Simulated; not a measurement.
# What PBE and r²SCAN cost for NaHg2

The system is a crystal of composition NaHg2. A relaxation of cell and atoms at the r²SCAN level (3 atoms, 12×12×14 k mesh) finished in 2.1 min, on 1 thread of an Arm Neoverse V2.

Starting cell: 3 atoms, space group P6/mmm, edges of 5.029, 5.029 and 3.230 Å, angles of 90°, 90° and 120°, 23.58 Å³ per atom. Relaxations of cell and atoms, computed with an electronic-structure code. Settings: a 12×12×14 k mesh; no spin polarisation.
- PBE (plane waves to 420 eV with PAW): 17 s on 4 threads of an Intel Xeon Platinum 8375C (Ice Lake); relaxed volume 25.87 Å³/atom, no gap
- r²SCAN (plane waves to 500 eV with PAW): 2.1 min on 1 thread of an Arm Neoverse V2; relaxed volume 24.24 Å³/atom, no gap

No ratio is drawn from the two times, since the runs differ in hardware and settings.

The r²SCAN run was launched with `dft run input.yaml --threads 1 --pin off --max-ram 3072MiB --backend cpu --events-out ev --progress --plain --runs-dir out`.

Times are wall-clock times, each measured once on a host shared with other jobs, which makes it rough. The times of the program are those of a development build of December 2026. Results belong to these settings; their convergence is not shown here.
